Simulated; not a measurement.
How long does CCSD(T) take for CH7AlBFOSi?

CH7AlBFOSi has 13 atoms, and is taken here as neutral and with spin multiplicity 1. A run at the CCSD(T)/def2-TZVPP level (306 basis functions) took 4.9 s, on one NVIDIA H100 GPU and 2 threads of an AMD EPYC 7R13 (Zen 3). Every run below took under ten seconds.

Neighbour distances include: Al–Si 2.45 Å, Al–O 2.05 Å, B–Si 2.04 Å, C–O 1.44 Å. Single points, run with an electronic-structure code. Each one ran with one NVIDIA H100 GPU and 2 threads of an AMD EPYC 7R13 (Zen 3).

Method     Basis                       Energy (hartree)  Correlation energy (hartree)  HOMO–LUMO gap (eV)  Dipole (D)  Wall time  Notes
PBE-D4     def2-TZVPP (306 functions)  −773.79840        –                             3.64                3.10        2.3 s      also forces
r²SCAN-D4  def2-TZVPP (306 functions)  −774.18414        –                             4.09                3.12        2.8 s      also forces
B3LYP-D4   def2-TZVPP (306 functions)  −774.42802        –                             5.25                3.02        3.3 s      also forces
PBE0-D4    def2-TZVPP (306 functions)  −773.86488        –                             5.62                –           2.2 s
ωB97X-V    def2-TZVPP (306 functions)  −774.19686        –                             10.04               –           6.5 s
B2PLYP     def2-TZVPP (306 functions)  −773.94998        –                             –                   –           3.1 s      14 frozen orbitals
MP2        def2-QZVPP (578 functions)  −773.04866        −1.03514                      –                   –           4.2 s      14 frozen orbitals
CCSD(T)    def2-TZVPP (306 functions)  −773.03847        −1.05202                      –                   –           4.9 s      14 frozen orbitals

No ratio to PBE-D4/def2-TZVPP is drawn for the higher levels, because of different settings or a GPU on a shared host.

The CCSD(T)/def2-TZVPP run was launched with:
    dft run in.yaml --threads 2 --pin off --events-out ev --progress --plain --max-ram 22528MiB --backend cuda --devices 0, --max-vram 18GiB

Each time is the wall time of a single run on a shared host, where other jobs can slow it. Other jobs may have used the GPU too. The program was a development build of December 2026, and later builds may differ in speed. Unless noted, its times include a search for a lower state from other starts. Results belong to these settings; their convergence is not shown here.
